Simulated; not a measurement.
# How long does CCSD(T) take for SnIF3?

SnIF3 (SMILES [F][Sn]([F])([F])[I]) has 5 atoms, and is taken here as neutral and with spin multiplicity 1. A run at the CCSD(T)/def2-TZVPP level (193 basis functions) finished in 2.8 min, on 4 threads of an Arm Neoverse V1. Every run below took under five minutes.

Neighbour distances: Sn–I 2.61 Å, Sn–F 1.89 Å. Single points, computed with an electronic-structure code. Settings: core potential. Hardware for each run: 4 threads of an Arm Neoverse V1.

| Method | Basis | Energy (hartree) | Correlation energy (hartree) | HOMO–LUMO gap (eV) | Dipole (D) | Wall time | Notes |
| --- | --- | --- | --- | --- | --- | --- | --- |
| LDA | def2-TZVPP (193 functions) | −809.17346 | – | 3.34 | – | 1.0 s |  |
| BLYP-D4 | def2-TZVPP (193 functions) | −811.70539 | – | 3.39 | – | 1.6 s |  |
| B97M-V | def2-TZVPP (193 functions) | −811.69662 | – | 4.12 | – | 6.5 s |  |
| r²SCAN-D4 | def2-TZVPP (193 functions) | −811.89821 | – | 4.02 | 3.11 | 3.7 s | also forces |
| CAM-B3LYP-D4 | def2-TZVPP (193 functions) | −811.74517 | – | 7.86 | – | 2.9 s |  |
| HSE06-D4 | def2-TZVPP (193 functions) | −811.53938 | – | 4.84 | – | 2.8 s |  |
| PBE0-D4 | def2-TZVPP (193 functions) | −811.55427 | – | 5.61 | – | 2.6 s |  |
| PBE-QIDH | def2-TZVPP (193 functions) | −811.16816 | – | – | – | 4.9 s | 11 frozen orbitals |
| MP2 | def2-QZVPP (335 functions) | −810.64200 | −2.01513 | – | – | 11 s | 11 frozen orbitals |
| RPA@PBE | def2-TZVPP (193 functions) | −810.66114 | −2.13908 | – | – | 5.0 s | 11 frozen orbitals |
| CCSD(T) | def2-TZVPP (193 functions) | −810.15977 | −1.55385 | – | – | 2.8 min | 11 frozen orbitals |

On like hardware and at like settings, PBE-QIDH/def2-TZVPP took about 4.9 times as long as LDA/def2-TZVPP, RPA@PBE/def2-TZVPP about 5.0 times and CCSD(T)/def2-TZVPP about 170 times. No ratio to LDA/def2-TZVPP is drawn for r²SCAN-D4/def2-TZVPP or MP2/def2-QZVPP, since the runs differ in settings.

The CCSD(T)/def2-TZVPP run was launched with `dft run in.yaml --threads 4 --pin off --events-out ev --progress --plain --max-ram 10444MiB`.

Each time is the wall time of a single run on a host shared with other jobs, which makes it rough. The times of the program are those of a development build of December 2026. Unless noted, its times include a search for a lower state from other starts. Results belong to these settings; their convergence is not shown here.
